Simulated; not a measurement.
# How long does HSE06 take for C2H6Cl4N2Si2?

C2H6Cl4N2Si2 has 16 atoms, and is taken here with a charge of +1 and with spin multiplicity 2. A run at the HSE06-D4/def2-TZVP level (382 basis functions) finished in 8.0 s, on one NVIDIA H100 GPU and 2 threads of an AMD EPYC 7R13 (Zen 3), building on an earlier run. Every run below took under ten seconds.

Neighbour distances include: Si–Cl 2.07 Å, Si–Si 2.50 Å, Si–N 1.74 Å, C–N 1.45 Å. Single points, computed with an electronic-structure code. Settings: def2-TZVP (382 functions); unrestricted; no search from other starts. Hardware for each run: one NVIDIA H100 GPU and 2 threads of an AMD EPYC 7R13 (Zen 3).
- PBE-D4 (started from an earlier run): 4.0 s; energy −2608.01529 hartree
- HSE06-D4 (started from an earlier run): 8.0 s; energy −2608.16641 hartree
- PBE0-D4: 7.5 s; energy −2608.22003 hartree

No ratio to PBE-D4 is drawn for HSE06-D4 or PBE0-D4, because of different settings or a start from an earlier run.

The HSE06-D4 run was launched with `dft run in.yaml --threads 2 --pin off --events-out ev --progress --plain --max-ram 20480MiB --backend cuda --devices 0, --max-vram 18GiB`.

Each time is the wall time of a single run on a host shared with other jobs, which makes it rough. Other jobs may have used the GPU too. The program was a development build of December 2026, and later builds may differ in speed. Results belong to these settings; their convergence is not shown here.
